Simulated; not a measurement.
# C3H2ClNO at 2 levels of theory: results, times and hardware

C3H2ClNO (SMILES Clc1cnoc1) has 8 atoms, and is taken here as neutral and with spin multiplicity 1. A run at the r²SCAN-D4/def2-SVP level (98 basis functions) took 3.6 s, on 2 threads of an Intel Xeon at 2.7 GHz. Every run below took under ten seconds.

Neighbour distances include: C–Cl 1.70 Å, N–O 1.35 Å, C–O 1.33 Å, C–N 1.30 Å. Single points, computed with an electronic-structure code. Hardware for each run: 2 threads of an Intel Xeon at 2.7 GHz.

| Method | Basis | Energy (hartree) | Wall time | Notes |
| --- | --- | --- | --- | --- |
| r²SCAN-D4 | def2-SVP (98 functions) | −705.13977 | 3.6 s | no search from other starts |
| HF | STO-3G (36 functions) | −695.48108 | 0.39 s |  |

No cost ratio is given, since the runs differ in settings.

The r²SCAN-D4/def2-SVP run was launched with `dft run input.yaml --threads 2 --pin off --max-ram 4350MiB --events-out events.jsonl --progress --plain --runs-dir runs`.

Each time is the wall time of a single run on a host shared with other jobs, which makes it rough. The times of the program are those of a development build of December 2026. Unless noted, its times include a search for a lower state from other starts. The results hold for the settings shown, and need not be converged.
